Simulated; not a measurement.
# How long does CAM-B3LYP take for C2H5NSi?

C2H5NSi has 9 atoms, and is taken here with a charge of +1 and with spin multiplicity 2. A run at the CAM-B3LYP/cc-pVTZ level (194 basis functions) finished in 16 s, on 2 threads of an Arm Neoverse N1. Every run below took under a minute.

Neighbour distances include: Si–N 1.78 Å, Si–C 1.84 to 2.20 Å, C–N 1.41 Å, C–C 1.35 Å. Single points, computed with an electronic-structure code. Settings: restricted open-shell. Each one ran with 2 threads of an Arm Neoverse N1.

| Method | Basis | Energy (hartree) | Wall time | Notes |
| --- | --- | --- | --- | --- |
| BHLYP-D3(BJ) | def2-TZVP (160 functions) | −423.10970 | 36 s | also forces |
| CAM-B3LYP | cc-pVTZ (194 functions) | −423.10974 | 16 s | density fitting |

No cost ratio is given, since the runs differ in settings.

The CAM-B3LYP/cc-pVTZ run was launched with `dft run in.yaml --threads 2 --pin off --events-out ev --progress --plain --max-ram 4352MiB`.

Each time is the wall time of a single run on a shared host, where other jobs can slow it. The program was a development build of December 2026, and later builds may differ in speed. Unless noted, its times include a search for a lower state from other starts. Results belong to these settings; their convergence is not shown here.
